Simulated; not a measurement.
# How long does RPA@PBE take for Al3B?

Al3B has 4 atoms, and is taken here with a charge of −1 and with spin multiplicity 2. A run at the RPA@PBE/def2-TZVPD level (166 basis functions) needed 3.6 s, on 4 threads of an Arm Neoverse V1, building on an earlier run. Every run below took under a minute.

Neighbour distances: Al–B 1.98 to 2.06 Å. Single points, run with an electronic-structure code. Settings: unrestricted; no search from other starts. Each run used 4 threads of an Arm Neoverse V1.

| Method | Basis | Energy (hartree) | Correlation energy (hartree) | Wall time | Notes |
| --- | --- | --- | --- | --- | --- |
| BLYP-D4 | def2-TZVPD (166 functions) | −752.14200 | – | 6.0 s | started from an earlier run |
| PBE-D4 | def2-TZVPD (166 functions) | −751.68862 | – | 4.4 s | started from an earlier run; also forces |
| B97M-V | def2-TZVPD (166 functions) | −751.94816 | – | 11 s | started from an earlier run |
| r²SCAN-D4 | def2-TZVPD (166 functions) | −752.01421 | – | 13 s | started from an earlier run |
| HF | 6-31G (48 functions) | −750.28257 | – | 0.35 s |  |
| B3LYP-D4 | 6-31G (48 functions) | −752.09323 | – | 1.1 s |  |
| PBE0-D4 | def2-TZVPD (166 functions) | −751.74448 | – | 7.5 s | started from an earlier run |
| r²SCANh-D4 | def2-TZVPD (166 functions) | −752.00558 | – | 16 s | started from an earlier run |
| PBE-QIDH | def2-TZVPD (166 functions) | −751.44761 | – | 11 s | 16 frozen orbitals; started from an earlier run |
| MP2 | def2-TZVPD (166 functions) | −750.64808 | −0.26839 | 2.8 s | 16 frozen orbitals; started from an earlier run |
| RPA@PBE | def2-TZVPD (166 functions) | −750.89142 | −0.56793 | 3.6 s | 16 frozen orbitals; started from an earlier run |

No ratio to PBE-D4/def2-TZVPD is drawn for the higher levels, since the runs differ in settings. The highest filled level lies above zero in at least one run, where the extra charge is then held only by the finite basis. ⟨S²⟩ of the unrestricted determinant reaches 1.43, against 0.75 for a pure spin state.

The RPA@PBE/def2-TZVPD run was launched with `dft run in.yaml --threads 4 --pin off --events-out ev --progress --plain --max-ram 3916MiB`.

Times are wall-clock times, each measured once on a shared host, where other jobs can slow it. The program was a development build of December 2026, and later builds may differ in speed. The results hold for the settings shown, and need not be converged.
